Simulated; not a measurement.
How long does CCSD(T) take for CH3Cl3O2W?

CH3Cl3O2W has 10 atoms, and is taken here with a charge of +1 and with spin multiplicity 2. A run at the CCSD(T)/def2-TZVPP level (317 basis functions) finished in 2.9 min, on one NVIDIA H100 GPU and 2 threads of an AMD EPYC 7R13 (Zen 3). Every run below took under five minutes.

Neighbour distances: W–Cl 2.30 to 2.31 Å, W–O 1.67 to 1.85 Å, C–O 1.40 Å, C–H 1.09 to 1.10 Å. Single points, run with an electronic-structure code. Settings: unrestricted; core potential. Each run used one NVIDIA H100 GPU and 2 threads of an AMD EPYC 7R13 (Zen 3).

Method     Basis                       Energy (hartree)  Correlation energy (hartree)  Wall time  Notes
PBE-D4     def2-TZVPP (317 functions)  −1637.36555       –                             29 s
r²SCAN-D4  def2-TZVPP (317 functions)  −1637.92532       –                             35 s
B3LYP-D4   def2-TZVPP (317 functions)  −1638.13025       –                             19 s
PBE0-D4    def2-TZVPP (317 functions)  −1637.37727       –                             19 s
ωB97M-V    def2-TZVPP (317 functions)  −1637.79631       –                             23 s
B2PLYP     def2-TZVPP (317 functions)  −1637.41363       –                             27 s       18 frozen orbitals
MP2        def2-QZVPP (552 functions)  −1636.09904       −1.89261                      77 s       18 frozen orbitals
CCSD(T)    def2-TZVPP (317 functions)  −1635.97346       −1.81665                      2.9 min    18 frozen orbitals

No ratio to PBE-D4/def2-TZVPP is drawn for the higher levels, because of different settings or searches for a lower state.

The CCSD(T)/def2-TZVPP run was launched with:
    dft run in.yaml --threads 2 --pin off --events-out ev --progress --plain --max-ram 32768MiB --backend cuda --devices 0, --max-vram 18GiB

Each time is the wall time of a single run on a shared host, where other jobs can slow it. Other jobs may have used the GPU too. The times of the program are those of a development build of December 2026. Unless noted, its times include a search for a lower state from other starts. The results hold for the settings shown, and need not be converged.
